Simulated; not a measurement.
# How long does r²SCAN take for BSi2NH6Cl2?

BSi2NH6Cl2 (SMILES BN[SiH](Cl)[SiH2]Cl) has 12 atoms, and is taken here as neutral and with spin multiplicity 1. A run at the r²SCAN-D4/def2-SVP level (130 basis functions) finished in 2.9 s, on 2 threads of an Arm Neoverse V2. Every run below took under ten seconds.

Neighbour distances include: Si–Cl 2.02 to 2.03 Å, Si–Si 2.32 Å, Si–N 1.75 Å, B–N 1.40 Å. Single points, computed with an electronic-structure code. Hardware for each run: 2 threads of an Arm Neoverse V2.
- r²SCAN-D4 (def2-SVP, 130 functions; no search from other starts): 2.9 s; energy −1582.04865 hartree, HOMO–LUMO gap 5.73 eV
- HF (STO-3G, 52 functions): 0.27 s; energy −1562.17195 hartree

No ratio is drawn from the two times, since the runs differ in settings.

The r²SCAN-D4/def2-SVP run was launched with `dft run input.yaml --threads 2 --pin off --max-ram 6090MiB --events-out events.jsonl --progress --plain --runs-dir runs`.

Each time is the wall time of a single run on a shared host, where other jobs can slow it. The times of the program are those of a development build of December 2026. Unless noted, its times include a search for a lower state from other starts. Results belong to these settings; their convergence is not shown here.
